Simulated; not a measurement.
# GeH3OClF2: results and run times by method

GeH3OClF2 has 8 atoms, and is taken here as neutral and with spin multiplicity 1. A geometry optimisation at the PBE0-D4/def2-SVP level (107 basis functions) finished in 86 s, on 2 threads of an Intel Xeon 6975P-C (Granite Rapids). Every run below took under five minutes.

Neighbour distances at the start: Ge–Cl 2.11 Å, Ge–F 1.72 to 1.73 Å, Ge–H 1.54 Å, O–H 0.97 to 0.98 Å. No bond of normal length joins GeHClF2 and H2O, which come within 1.87 Å. Geometry optimisation, run with an electronic-structure code. Settings: def2-SVP (107 functions). PBE0-D4 took 86 s on 2 threads of an Intel Xeon 6975P-C (Granite Rapids). Result: energy −2812.73581 hartree, dipole 3.42 D.

Neighbour distances at the start: Ge–Cl 2.15 Å, Ge–F 1.73 to 1.74 Å, Ge–H 1.55 Å, O–H 0.98 to 0.99 Å. No bond of normal length joins GeHClF2 and H2O, which come within 1.87 Å. Geometry optimisation, computed with an electronic-structure code. Settings: def2-SVP (107 functions). PBE-D4 took 20 s on 2 threads of an Intel Xeon 6975P-C (Granite Rapids). Result: energy −2812.64372 hartree, dipole 2.97 D.

The PBE0-D4 run was launched with `dft run input.yaml --threads 2 --pin off --max-ram 3072MiB --backend cpu --events-out ev --progress --plain --runs-dir out`.

Each time is the wall time of a single run on a host shared with other jobs, which makes it rough. The times of the program are those of a development build of December 2026. Unless noted, its times include a search for a lower state from other starts. Results belong to these settings; their convergence is not shown here.
